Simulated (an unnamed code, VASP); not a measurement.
# SrTiTe3 at 2 levels of theory: results, times and hardware

The system is a crystal of composition SrTiTe3. A relaxation of cell and atoms at the r²SCAN+rVV10 level (10 atoms, 4×4×4 k mesh) took 2.2 min in the unnamed code, on 4 threads of an Arm Neoverse V1.

Starting cell: 10 atoms, space group R3c, edges of 7.320 Å, angles of 63.7°, 30.01 Å³ per atom. Relaxation of cell and atoms, run with the unnamed code. Settings: plane waves to 500 eV with PAW; a 4×4×4 k mesh; no spin polarisation. r²SCAN+rVV10 took 2.2 min on 4 threads of an Arm Neoverse V1. Result: relaxed volume 30.98 Å³/atom, gap 0.31 eV.

The cell is the same as at the start above. Single point with forces and stress, computed with VASP 6.6.1. Settings: plane waves to 500 eV with PAW (Sr_sv, Te, Ti_sv); a 4×4×4 k mesh; no spin polarisation; PBEsol. Result: gap 0.14 eV, pressure 0.1 GPa, largest force 0.010 eV/Å.

The r²SCAN+rVV10 run was launched with `dft run input.yaml --threads 4 --pin off --max-ram 4608MiB --backend cpu --events-out ev --progress --plain --runs-dir out`.

Each time is the wall time of a single run on a shared host, where other jobs can slow it. The times of the unnamed code are those of a development build of December 2026. Gaps are read on the k mesh, which can miss the band edges. The results hold for the settings shown, and need not be converged.
